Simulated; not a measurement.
# GeSiH4Cl: results and run times by method

GeSiH4Cl (SMILES [SiH2]1[Cl+][GeH2]1) has 7 atoms, and is taken here with a charge of +1 and with spin multiplicity 1. A run at the CCSD(T)/def2-TZVP level (146 basis functions) took 14 s, on 1 thread of an Intel Xeon 6975P-C (Granite Rapids).

Neighbour distances include: Ge–Cl 2.51 Å, Ge–Si 2.35 Å, Si–Cl 2.19 Å, Ge–H 1.53 Å. Single points, run with an electronic-structure code. Each one ran with 1 thread of an Intel Xeon 6975P-C (Granite Rapids).

| Method | Basis | Energy (hartree) | Correlation energy (hartree) | HOMO–LUMO gap (eV) | Wall time | Notes |
| --- | --- | --- | --- | --- | --- | --- |
| PBE0 | def2-TZVPD (179 functions) | −2828.32350 | – | 6.37 | 6.0 s | also forces |
| CCSD(T) | def2-TZVP (146 functions) | −2826.50669 | −0.59600 | – | 14 s | 19 frozen orbitals |

No cost ratio is given, since the runs differ in settings.

The CCSD(T)/def2-TZVP run was launched with `dft run input.yaml --threads 1 --pin off --max-ram 2610MiB --events-out events.jsonl --progress --plain --runs-dir runs`.

Times are wall-clock times, each measured once on a host shared with other jobs, which makes it rough. The program was a development build of December 2026, and later builds may differ in speed. Unless noted, its times include a search for a lower state from other starts. Results belong to these settings; their convergence is not shown here.
